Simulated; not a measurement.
# LaSn31O64: results and run times by method

The system is a supercell of composition LaSn31O64 with a charge of −1 per cell. A run at the HSE06 level (96 atoms, 1×1×1 k mesh) took 21 s, on one NVIDIA H100 GPU and 4 threads of an AMD EPYC 7R13 (Zen 3), building on an earlier run. Every run below took under a minute.

Cell: 96 atoms, edges of 11.626, 11.626 and 13.654 Å, angles of 54°, 54° and 71.9°, 12.58 Å³ per atom. Single points with forces, run with an electronic-structure code. Settings: a 1×1×1 k mesh; no spin polarisation. Each one ran with one NVIDIA H100 GPU and 4 threads of an AMD EPYC 7R13 (Zen 3).
- PBE (plane waves to 420 eV with PAW (an earlier set); started from an earlier run): 7.0 s; gap 0.87 eV, largest force 0.010 eV/Å
- r²SCAN (plane waves to 500 eV with PAW (an earlier set)): 10 s; gap 1.51 eV, largest force 0.446 eV/Å
- HSE06 (plane waves to 420 eV with PAW (an earlier set); started from an earlier run; also populations and analysis of states): 21 s; gap 2.56 eV, largest force 0.534 eV/Å

No ratio to PBE is drawn for r²SCAN or HSE06, since the runs differ in settings. The gap is 1.69 eV wider with HSE06 than with PBE.

Each time is the wall time of a single run on a host shared with other jobs, which makes it rough. Other jobs may have used the GPU too. The times of the program are those of a development build of December 2026. Gaps lie between the cell's highest filled and lowest empty level on the k mesh. The results hold for the settings shown, and need not be converged.
